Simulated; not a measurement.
# What PBE and PBE0 cost for Al6Sb6

Al6Sb6 has 12 atoms, and is taken here with a charge of +1 and with spin multiplicity 2. A run at the PBE0-D4/def2-SVP level (264 basis functions) needed 93 s, on 4 threads of an Arm Neoverse V2. Every run below took under five minutes.

Neighbour distances: Sb–Sb 3.29 Å, Al–Sb 2.50 to 3.16 Å, Al–Al 2.68 to 2.94 Å. Single points, run with an electronic-structure code. Settings: def2-SVP (264 functions); unrestricted; no search from other starts; core potential. Each one ran with 4 threads of an Arm Neoverse V2.

| Method | Energy (hartree) | Wall time | Notes |
| --- | --- | --- | --- |
| PBE-D4 | −2895.03263 | 25 s | started from an earlier run |
| PBE0-D4 | −2895.20832 | 93 s |  |

No ratio is drawn from the two times, since the runs differ in settings.

The PBE0-D4 run was launched with `dft run in.yaml --threads 4 --pin off --events-out ev --progress --plain --max-ram 6963MiB`.

Each time is the wall time of a single run on a host shared with other jobs, which makes it rough. The times of the program are those of a development build of December 2026. Results belong to these settings; their convergence is not shown here.
